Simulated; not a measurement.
# The cost of calculations on AlGeH4

AlGeH4 has 6 atoms, and is taken here as neutral and with spin multiplicity 2. A geometry optimisation at the PBE0-D4/def2-TZVP level (109 basis functions) finished in 39 s, on 2 threads of an Intel Xeon Platinum 8488C (Sapphire Rapids). Every run below took under five minutes.

Neighbour distances at the start: Al–Ge 2.53 Å, Ge–H 1.66 to 1.81 Å, Al–H 1.59 to 1.79 Å. Geometry optimisations, computed with an electronic-structure code. Settings: unrestricted.

| Method | Basis | Energy (hartree) | Dipole (D) | Wall time | Hardware |
| --- | --- | --- | --- | --- | --- |
| PBE-D4 | def2-SVP (70 functions) | −2320.96684 | 0.37 | 84 s | 1 thread, Intel Xeon at 2.5 GHz (Skylake/Cascade Lake) |
| B3LYP | def2-SVP (70 functions) | −2321.49629 | 0.44 | 11 s | 2 threads, Intel Xeon 6975P-C (Granite Rapids) |
| PBE0-D4 | def2-TZVP (109 functions) | −2321.39417 | 0.35 | 39 s | 2 threads, Intel Xeon Platinum 8488C (Sapphire Rapids) |

No ratio to PBE-D4/def2-SVP is drawn for B3LYP/def2-SVP or PBE0-D4/def2-TZVP, since the runs differ in hardware and settings.

The PBE0-D4/def2-TZVP run was launched with `dft run in.yaml --threads 2 --pin off --events-out ev --progress --plain --max-ram 4352MiB`.

Times are wall-clock times, each measured once on a host shared with other jobs, which makes it rough. The times of the program are those of a development build of December 2026. Unless noted, its times include a search for a lower state from other starts. The results hold for the settings shown, and need not be converged.
